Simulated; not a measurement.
# Timings for C2H2F3Ga: r²SCAN, CCSD(T) and more

C2H2F3Ga has 8 atoms, and is taken here as neutral and with spin multiplicity 1. A run at the CCSD(T)/def2-SVP level (112 basis functions) needed 17 s, on 2 threads of an Intel Xeon Platinum 8259CL (Cascade Lake).

Neighbour distances include: Ga–F 1.74 to 1.75 Å, Ga–C 1.92 Å, C–F 1.32 Å, C–C 1.33 Å. Single points, computed with an electronic-structure code. Hardware for each run: 2 threads of an Intel Xeon Platinum 8259CL (Cascade Lake).
- PBE0 (def2-SVPD, 163 functions; also forces): 6.6 s; energy −2300.72318 hartree, HOMO–LUMO gap 6.90 eV, dipole 4.30 D
- MP2 (def2-TZVPP, 231 functions; 14 frozen orbitals): 7.8 s; energy −2299.98064 hartree, correlation energy −1.28089 hartree
- CCSD(T) (def2-SVP, 112 functions; 14 frozen orbitals): 17 s; energy −2299.03909 hartree, correlation energy −1.05665 hartree

No ratio to PBE0/def2-SVPD is drawn for MP2/def2-TZVPP or CCSD(T)/def2-SVP, since the runs differ in settings.

Another geometry was used too. Neighbour distances include: Ga–F 1.74 to 1.75 Å, Ga–C 1.99 Å, C–F 1.33 Å, C–C 1.32 Å. Single point, computed with an electronic-structure code. Settings: def2-SVP (112 functions); no search from other starts. r²SCAN-D4 took 2.8 s on 2 threads of an Intel Xeon Platinum 8259CL (Cascade Lake). Result: energy −2301.14064 hartree, HOMO–LUMO gap 5.43 eV.

The CCSD(T)/def2-SVP run was launched with `dft run input.yaml --threads 2 --pin off --max-ram 4350MiB --events-out events.jsonl --progress --plain --runs-dir runs`.

Each time is the wall time of a single run on a shared host, where other jobs can slow it. The program was a development build of December 2026, and later builds may differ in speed. Unless noted, its times include a search for a lower state from other starts. The results hold for the settings shown, and need not be converged.
